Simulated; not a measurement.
# AlBSiH5: results and run times by method

AlBSiH5 has 8 atoms, and is taken here with a charge of +1 and with spin multiplicity 1. A run at the CCSD(T)/def2-TZVPP level (185 basis functions) needed 23 s, on 2 threads of an Arm Neoverse V1. Every run below took under a minute.

Neighbour distances include: B–Si 1.88 Å, Al–B 2.03 Å, Si–H 1.48 Å, Al–H 1.57 Å. Single points, run with an electronic-structure code. Settings: def2-TZVPP (185 functions). Each one ran with 2 threads of an Arm Neoverse V1.

| Method | Energy (hartree) | Correlation energy (hartree) | HOMO–LUMO gap (eV) | Wall time | Notes |
| --- | --- | --- | --- | --- | --- |
| PBE-D4 | −559.13707 | – | – | 2.0 s |  |
| r²SCAN-D4 | −559.39233 | – | – | 4.4 s |  |
| B3LYP-D4 | −559.53056 | – | – | 2.7 s |  |
| PBE0-D4 | −559.19615 | – | 5.66 | 2.7 s |  |
| ωB97M-V | −559.40328 | – | – | 10 s |  |
| CCSD(T) | −558.50685 | −0.35140 | – | 23 s | 11 frozen orbitals |

On like hardware and at like settings, r²SCAN-D4 took about 2.2 times as long as PBE-D4, ωB97M-V about 4.9 times and CCSD(T) about 11 times.

The CCSD(T) run was launched with `dft run in.yaml --threads 2 --pin off --events-out ev --progress --plain --max-ram 4352MiB`.

Times are wall-clock times, each measured once on a host shared with other jobs, which makes it rough. The program was a development build of December 2026, and later builds may differ in speed. Unless noted, its times include a search for a lower state from other starts. Results belong to these settings; their convergence is not shown here.
